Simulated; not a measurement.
# Timings for SiHOBr3: PBE and BHLYP

SiHOBr3 has 6 atoms, and is taken here with a charge of +1 and with spin multiplicity 2. A run at the BHLYP/cc-pVDZ level (118 basis functions) finished in 15 s, on 4 threads of an Arm Neoverse V2. Every run below took under a minute.

Neighbour distances: Si–Br 2.18 to 2.20 Å, Si–O 1.62 Å, O–H 0.96 Å. Single points, computed with an electronic-structure code. Each run used 4 threads of an Arm Neoverse V2.
- PBE (aug-cc-pVDZ, 167 functions; unrestricted): 31 s; energy −8086.11646 hartree
- BHLYP (cc-pVDZ, 118 functions; restricted open-shell): 15 s; energy −8087.42984 hartree

No cost ratio is given, since the runs differ in settings.

The BHLYP/cc-pVDZ run was launched with `dft run in.yaml --threads 4 --pin off --events-out ev --progress --plain --max-ram 11315MiB`.

Times are wall-clock times, each measured once on a shared host, where other jobs can slow it. The times of the program are those of a development build of December 2026. Unless noted, its times include a search for a lower state from other starts. The results hold for the settings shown, and need not be converged.
